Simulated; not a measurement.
# Timings for CH6AlFSi: HF and r²SCAN

CH6AlFSi has 10 atoms, and is taken here as neutral and with spin multiplicity 1. A run at the r²SCAN-D4/def2-SVP level (94 basis functions) needed 1.8 s, on 2 threads of an Arm Neoverse V1. Every run below took under ten seconds.

Neighbour distances include: Al–Si 2.33 Å, C–F 1.36 Å, Si–H 1.54 Å, Al–H 1.64 Å. No bond of normal length joins CH3F and AlSiH3, which come within 2.52 Å. Single points, run with an electronic-structure code. Each run used 2 threads of an Arm Neoverse V1.

| Method | Basis | Energy (hartree) | Wall time | Notes |
| --- | --- | --- | --- | --- |
| r²SCAN-D4 | def2-SVP (94 functions) | −672.96854 | 1.8 s | no search from other starts |
| HF | STO-3G (34 functions) | −663.39056 | 0.14 s |  |

No ratio is drawn from the two times, since the runs differ in settings.

The r²SCAN-D4/def2-SVP run was launched with `dft run input.yaml --threads 2 --pin off --max-ram 4350MiB --events-out events.jsonl --progress --plain --runs-dir runs`.

Each time is the wall time of a single run on a host shared with other jobs, which makes it rough. The program was a development build of December 2026, and later builds may differ in speed. Unless noted, its times include a search for a lower state from other starts. Results belong to these settings; their convergence is not shown here.
